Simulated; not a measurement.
# Timings for SeBr: PBE, CCSDT(Q) and more

SeBr has 2 atoms, and is taken here with a charge of +1 and with spin multiplicity 3, which need not be its ground state. A run at the CCSDT(Q)/cc-pVDZ level (54 basis functions) took 13 s, on 1 thread of an Arm Neoverse V1. Every run below took under a minute.

Neighbour distances: Se–Br 2.16 Å. Single points, computed with an electronic-structure code. Settings: cc-pVDZ (54 functions); unrestricted. Each run used 1 thread of an Arm Neoverse V1.

| Method | Energy (hartree) | Correlation energy (hartree) | Wall time | Notes |
| --- | --- | --- | --- | --- |
| PBE | −4974.56437 | – | 2.0 s |  |
| revPBE | −4974.89342 | – | 2.0 s |  |
| r²SCAN | −4975.27398 | – | 5.5 s | also forces |
| HF | −4971.88209 | – | 1.8 s |  |
| B3LYP | −4975.36416 | – | 2.4 s |  |
| PBE0 | −4974.71977 | – | 3.1 s | also forces |
| ωB97X-V | −4974.83323 | – | 7.0 s |  |
| B2PLYP | −4974.44701 | – | 2.8 s | 28 frozen orbitals |
| RPA@PBE | −4972.19407 | −0.34544 | 2.4 s | 28 frozen orbitals |
| CCSD(T) | −4972.10872 | −0.22671 | 3.9 s | 28 frozen orbitals; density fitting |
| CCSDT(Q) | −4972.11049 | −0.22840 | 13 s | 28 frozen orbitals |

No ratio to PBE is drawn for the higher levels, because of different settings or searches for a lower state.

The CCSDT(Q) run was launched with `dft run in.yaml --threads 1 --pin off --events-out ev --progress --plain --max-ram 2393MiB`.

Each time is the wall time of a single run on a host shared with other jobs, which makes it rough. The times of the program are those of a development build of December 2026. Unless noted, its times include a search for a lower state from other starts. The results hold for the settings shown, and need not be converged.
